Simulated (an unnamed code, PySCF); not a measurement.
# Timings for C4HFN2Se: r²SCAN, CCSD(T) and more

C4HFN2Se (SMILES N#Cc1cnc(F)[se]1) has 9 atoms, and is taken here as neutral and with spin multiplicity 1. A run at the CCSD(T)/def2-SVP level (135 basis functions) took 33 s in the unnamed code, on 4 threads of an Arm Neoverse V1.

Neighbour distances include: C–Se 1.87 to 1.88 Å, C–F 1.31 Å, C–N 1.16 to 1.36 Å, C–C 1.37 to 1.41 Å. Single points, computed with the unnamed code. Each one ran with 4 threads of an Arm Neoverse V1.

| Method | Basis | Energy (hartree) | Correlation energy (hartree) | Wall time | Notes |
| --- | --- | --- | --- | --- | --- |
| MP2 | def2-TZVPP (279 functions) | −2761.83473 | −1.50712 | 8.7 s | 16 frozen orbitals |
| CCSD(T) | def2-SVP (135 functions) | −2760.89747 | −1.29566 | 33 s | 16 frozen orbitals |

No ratio is drawn from the two times, since the runs differ in settings.

Another geometry was used too. Neighbour distances include: C–Se 1.89 Å, C–F 1.31 Å, C–N 1.15 to 1.35 Å, C–C 1.37 to 1.40 Å. TDDFT calculation with polarisability, run with PySCF 2.14.0 (with in-house routines). Settings: def2-SVPD (192 functions); density fitting; PBE0 (6 singlets and 2 triplets). Result: lowest singlet excitation 4.75 eV, HOMO–LUMO gap 5.50 eV.

Neighbour distances include: C–Se 1.89 Å, C–F 1.31 Å, C–N 1.15 to 1.35 Å, C–C 1.37 to 1.40 Å. Single point, run with the unnamed code. Settings: def2-SVP (135 functions); no search from other starts. r²SCAN-D4 took 2.1 s on 4 threads of an Arm Neoverse V1. Result: energy −2763.12848 hartree.

The CCSD(T)/def2-SVP run was launched with `dft run input.yaml --threads 4 --pin off --max-ram 7830MiB --events-out events.jsonl --progress --plain --runs-dir runs`.

Each time is the wall time of a single run on a shared host, where other jobs can slow it. The times of the unnamed code are those of a development build of December 2026. Unless noted, its times include a search for a lower state from other starts. Results belong to these settings; their convergence is not shown here.
